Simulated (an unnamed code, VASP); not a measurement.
# The cost of calculations on CaPb3Se4

The system is a crystal of composition CaPb3Se4. A relaxation of cell and atoms at the r²SCAN+rVV10 level (8 atoms, 4×4×4 k mesh) finished in 64 s in the unnamed code, on 4 threads of an Arm Neoverse V1.

Starting cell: 8 atoms, space group P-43m, edges of 7.120 Å, angles of 90°, 45.11 Å³ per atom. Relaxation of cell and atoms, run with the unnamed code. Settings: plane waves to 500 eV with PAW; a 4×4×4 k mesh; no spin polarisation. r²SCAN+rVV10 took 64 s on 4 threads of an Arm Neoverse V1. Result: relaxed volume 45.19 Å³/atom, gap 0.90 eV.

The cell is the same as at the start above. Single point with forces and stress, computed with VASP 6.6.1. Settings: plane waves to 500 eV with PAW (Ca_sv, Pb_d, Se); a 4×4×4 k mesh; no spin polarisation; PBEsol. Result: gap 0.70 eV, pressure 0.0 GPa, largest force 0.021 eV/Å.

The r²SCAN+rVV10 run was launched with `dft run input.yaml --threads 4 --pin off --max-ram 4608MiB --backend cpu --events-out ev --progress --plain --runs-dir out`.

Times are wall-clock times, each measured once on a host shared with other jobs, which makes it rough. The times of the unnamed code are those of a development build of December 2026. Gaps are read on the k mesh, which can miss the band edges. The results hold for the settings shown, and need not be converged.
